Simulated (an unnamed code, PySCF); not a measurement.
# What r²SCAN and CCSD(T) cost for C5H5NOSi

C5H5NOSi (SMILES N#C[SiH2]c1ccco1) has 13 atoms, and is taken here as neutral and with spin multiplicity 1. A run at the CCSD(T)/def2-SVP level (141 basis functions) took 21 s in the unnamed code, on 4 threads of an Arm Neoverse V2.

Neighbour distances include: Si–C 1.86 to 1.87 Å, C–O 1.35 to 1.37 Å, C–N 1.16 Å, C–C 1.37 to 1.43 Å. Single points, computed with the unnamed code. Hardware for each run: 4 threads of an Arm Neoverse V2.

| Method | Basis | Energy (hartree) | Correlation energy (hartree) | Wall time | Notes |
| --- | --- | --- | --- | --- | --- |
| MP2 | def2-TZVPP (329 functions) | −611.91646 | −1.31158 | 7.5 s | 12 frozen orbitals |
| CCSD(T) | def2-SVP (141 functions) | −611.29071 | −1.15879 | 21 s | 12 frozen orbitals |

No ratio is drawn from the two times, since the runs differ in settings.

Another geometry was used too. Neighbour distances include: Si–C 1.87 Å, C–O 1.34 to 1.36 Å, C–N 1.15 Å, C–C 1.36 to 1.41 Å. NMR calculation, computed with PySCF 2.14.0 (with in-house routines). Settings: pcSseg-1 (168 functions); density fitting; PBE0. Result: mean C shielding 51.2 ppm, mean H shielding 25.21 ppm, HOMO–LUMO gap 6.36 eV.

Neighbour distances include: Si–C 1.87 Å, C–O 1.34 to 1.36 Å, C–N 1.15 Å, C–C 1.36 to 1.41 Å. Single point, computed with the unnamed code. Settings: def2-SVP (141 functions); no search from other starts. r²SCAN-D4 took 1.6 s on 4 threads of an Arm Neoverse V2. Result: energy −612.43377 hartree.

The CCSD(T)/def2-SVP run was launched with `dft run input.yaml --threads 4 --pin off --max-ram 7830MiB --events-out events.jsonl --progress --plain --runs-dir runs`.

Times are wall-clock times, each measured once on a host shared with other jobs, which makes it rough. The unnamed code was a development build of December 2026, and later builds may differ in speed. Unless noted, its times include a search for a lower state from other starts. The results hold for the settings shown, and need not be converged.
